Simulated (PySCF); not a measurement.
# C4HFN2O at 3 levels of theory: results, times and hardware

C4HFN2O (SMILES N#Cc1cc(F)on1) has 9 atoms, and is taken here as neutral and with spin multiplicity 1. An NMR calculation at the PBE0/pcSseg-1 level (141 basis functions) needed 35 s in PySCF, on 1 thread of an Intel Xeon at 2.5 GHz. Every run below took under five minutes.

Neighbour distances include: C–F 1.31 Å, N–O 1.34 Å, C–O 1.33 Å, C–N 1.14 to 1.31 Å. NMR calculations, computed with PySCF 2.14.0 (with in-house routines). Settings: density fitting. Each run used 1 thread of an Intel Xeon at 2.5 GHz.
- OPBE (Sadlej pVTZ, 201 functions): 1.9 min; mean C shielding 72.9 ppm, mean H shielding 25.70 ppm, HOMO–LUMO gap 4.56 eV
- HSE06 (3-21G, 74 functions): 23 s; mean C shielding 88.2 ppm, mean H shielding 27.06 ppm, HOMO–LUMO gap 6.07 eV
- PBE0 (pcSseg-1, 141 functions; also field gradients): 35 s; mean C shielding 52.0 ppm, mean H shielding 25.67 ppm, HOMO–LUMO gap 6.67 eV

No ratio to OPBE is drawn for HSE06/3-21G or PBE0/pcSseg-1, since the runs differ in settings.

Times are wall-clock times, each measured once on a shared host, where other jobs can slow it. The results hold for the settings shown, and need not be converged.
